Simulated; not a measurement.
# Ge2H6S: results and run times by method

Ge2H6S has 9 atoms, and is taken here as neutral and with spin multiplicity 3, which need not be its ground state. A run at the PBE0-D4/def2-TZVP level (169 basis functions) took 3.0 s, on 4 threads of an Intel Xeon 6975P-C (Granite Rapids). Every run below took under ten seconds.

Neighbour distances: Ge–S 2.25 Å, Ge–H 1.54 Å. Single points, computed with an electronic-structure code. Settings: def2-TZVP (169 functions); unrestricted; no search from other starts. Each one ran with 4 threads of an Intel Xeon 6975P-C (Granite Rapids).
- PBE-D4 (started from an earlier run): 1.4 s; energy −4554.86177 hartree
- r²SCAN-D4 (started from an earlier run): 3.2 s; energy −4555.62021 hartree
- PBE0-D4: 3.0 s; energy −4555.00188 hartree

No ratio to PBE-D4 is drawn for r²SCAN-D4 or PBE0-D4, because of different settings or a start from an earlier run.

The PBE0-D4 run was launched with `dft run in.yaml --threads 4 --pin off --events-out ev --progress --plain --max-ram 3916MiB`.

Each time is the wall time of a single run on a shared host, where other jobs can slow it. The program was a development build of December 2026, and later builds may differ in speed. The results hold for the settings shown, and need not be converged.
